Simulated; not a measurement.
# What LDA and CCSD(T) cost for CH6MoN2O2

CH6MoN2O2 (SMILES C[N]=[Mo]([NH2])(=[O])[OH]) has 12 atoms, and is taken here as neutral and with spin multiplicity 1. A run at the CCSD(T)/def2-SVP level (131 basis functions) needed 34 s, on 4 threads of an Arm Neoverse V1.

Neighbour distances include: Mo–O 1.69 to 1.89 Å, Mo–N 1.73 to 1.94 Å, C–N 1.42 Å, O–H 0.96 Å. Single points, run with an electronic-structure code. Settings: core potential. Each one ran with 4 threads of an Arm Neoverse V1.

| Method | Basis | Energy (hartree) | Correlation energy (hartree) | HOMO–LUMO gap (eV) | Dipole (D) | Wall time | Notes |
| --- | --- | --- | --- | --- | --- | --- | --- |
| LDA | def2-TZVPP (295 functions) | −367.72170 | – | 4.05 | – | 2.1 s |  |
| BLYP-D4 | def2-TZVPP (295 functions) | −370.10756 | – | 4.04 | – | 3.3 s |  |
| B97M-V | def2-TZVPP (295 functions) | −370.09753 | – | 4.53 | – | 16 s |  |
| r²SCAN-D4 | def2-TZVPP (295 functions) | −370.05154 | – | 4.41 | 3.32 | 7.0 s | also forces |
| CAM-B3LYP-D4 | def2-TZVPP (295 functions) | −369.98525 | – | 8.65 | – | 5.5 s |  |
| HSE06-D4 | def2-TZVPP (295 functions) | −369.79062 | – | 5.41 | – | 5.5 s |  |
| PBE0-D4 | def2-TZVPP (295 functions) | −369.80579 | – | 6.19 | – | 4.6 s |  |
| B2PLYP | def2-TZVPP (295 functions) | −369.86404 | – | – | – | 10 s | 5 frozen orbitals |
| MP2 | def2-TZVPP (295 functions) | −369.40167 | −1.70700 | – | – | 7.0 s | 5 frozen orbitals |
| RPA@PBE | def2-TZVPP (295 functions) | −370.06781 | −2.46724 | – | – | 11 s | 5 frozen orbitals |
| CCSD(T) | def2-SVP (131 functions) | −368.63756 | −1.34534 | – | – | 34 s | 5 frozen orbitals |

With matching settings and hardware, B2PLYP/def2-TZVPP took about 4.9 times as long as LDA/def2-TZVPP, MP2/def2-TZVPP about 3.4 times and RPA@PBE/def2-TZVPP about 5.3 times. No ratio to LDA/def2-TZVPP is drawn for r²SCAN-D4/def2-TZVPP or CCSD(T)/def2-SVP, since the runs differ in settings.

The CCSD(T)/def2-SVP run was launched with `dft run in.yaml --threads 4 --pin off --events-out ev --progress --plain --max-ram 11315MiB`.

Each time is the wall time of a single run on a shared host, where other jobs can slow it. The times of the program are those of a development build of December 2026. Unless noted, its times include a search for a lower state from other starts. Results belong to these settings; their convergence is not shown here.
